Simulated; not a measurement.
# How long does r²SCAN take for CH2SSi?

CH2SSi (SMILES [SiH]C=S) has 5 atoms, and is taken here as neutral and with spin multiplicity 3, which need not be its ground state. A run at the r²SCAN-D4/def2-SVP level (60 basis functions) needed 3.9 s, on 2 threads of an Intel Xeon at 2.5 GHz (Skylake/Cascade Lake). Every run below took under ten seconds.

Neighbour distances: C–S 1.66 Å, Si–C 1.83 Å, Si–H 1.48 Å, C–H 1.08 Å. Single points, run with an electronic-structure code. Settings: unrestricted. Each one ran with 2 threads of an Intel Xeon at 2.5 GHz (Skylake/Cascade Lake).

| Method | Basis | Energy (hartree) | Wall time | Notes |
| --- | --- | --- | --- | --- |
| r²SCAN-D4 | def2-SVP (60 functions) | −726.55612 | 3.9 s | no search from other starts |
| HF | STO-3G (25 functions) | −717.22257 | 1.7 s |  |

No ratio is drawn from the two times, since the runs differ in settings. ⟨S²⟩ of the unrestricted determinant reaches 2.50, against 2.00 for a pure spin state.

The r²SCAN-D4/def2-SVP run was launched with `dft run input.yaml --threads 2 --pin off --max-ram 4350MiB --events-out events.jsonl --progress --plain --runs-dir runs`.

Times are wall-clock times, each measured once on a shared host, where other jobs can slow it. The times of the program are those of a development build of December 2026. Unless noted, its times include a search for a lower state from other starts. The results hold for the settings shown, and need not be converged.
